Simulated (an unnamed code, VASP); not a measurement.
# What r²SCAN cost for Li3OCl

The system is a crystal of composition Li3OCl. A relaxation of cell and atoms at the r²SCAN+rVV10 level (10 atoms, 8×8×4 k mesh) took 45 s in the unnamed code, on 4 threads of an Arm Neoverse V2.

Starting cell: 10 atoms, space group Cmcm, edges of 5.563, 5.563 and 7.101 Å, angles of 90°, 90° and 147.4°, 11.85 Å³ per atom. Relaxation of cell and atoms, computed with the unnamed code. Settings: plane waves to 500 eV with PAW; an 8×8×4 k mesh; no spin polarisation. r²SCAN+rVV10 took 45 s on 4 threads of an Arm Neoverse V2. Result: relaxed volume 11.83 Å³/atom, gap 4.87 eV.

The cell is the same as at the start above. Single point with forces, stress and fields on a grid, run with VASP 6.6.1. Settings: plane waves to 750 eV with PAW (Cl, Li_sv, O); an 8×8×4 k mesh; no spin polarisation; PBEsol. Result: gap 4.21 eV, pressure 0.0 GPa, largest force 0.021 eV/Å.

The r²SCAN+rVV10 run was launched with `dft run input.yaml --threads 4 --pin off --max-ram 4608MiB --backend cpu --events-out ev --progress --plain --runs-dir out`.

Each time is the wall time of a single run on a shared host, where other jobs can slow it. The times of the unnamed code are those of a development build of December 2026. Gaps are read on the k mesh, which can miss the band edges. Results belong to these settings; their convergence is not shown here.
